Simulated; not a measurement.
# PbBrF: results and run times by method

The system is a crystal of composition PbBrF. A run at the r²SCAN level (3 atoms, 6×6×6 k mesh) finished in 18 s, on 1 thread of an Intel Xeon at 2.5 GHz (Skylake/Cascade Lake). Every run below took under a minute.

Starting cell: 3 atoms, space group P-6m2, edges of 3.474, 3.474 and 7.111 Å, angles of 90°, 90° and 120°, 24.78 Å³ per atom. Relaxation of cell and atoms, computed with an electronic-structure code. Settings: plane waves to 420 eV with PAW; a 5×5×2 k mesh; no spin polarisation. PBE took 39 s on 1 thread of an Intel Xeon at 2.5 GHz (Skylake/Cascade Lake). Result: relaxed volume 31.90 Å³/atom, gap 1.79 eV.

Another cell: 3 atoms, space group P-6m2, edges of 4.280, 4.280 and 4.560 Å, angles of 90°, 90° and 120°, 24.11 Å³ per atom. Single point with forces and stress, computed with an electronic-structure code. Settings: plane waves to 500 eV with PAW; a 6×6×6 k mesh; no spin polarisation. r²SCAN took 18 s on 1 thread of an Intel Xeon at 2.5 GHz (Skylake/Cascade Lake). Result: gap 3.26 eV, pressure −1.8 GPa.

The r²SCAN run was launched with `dft run input.yaml --threads 1 --pin off --max-ram 2560MiB --backend cpu --events-out ev --progress --plain --runs-dir out`.

Each time is the wall time of a single run on a host shared with other jobs, which makes it rough. The times of the program are those of a development build of December 2026. Gaps are read on the k mesh, which can miss the band edges. The results hold for the settings shown, and need not be converged.
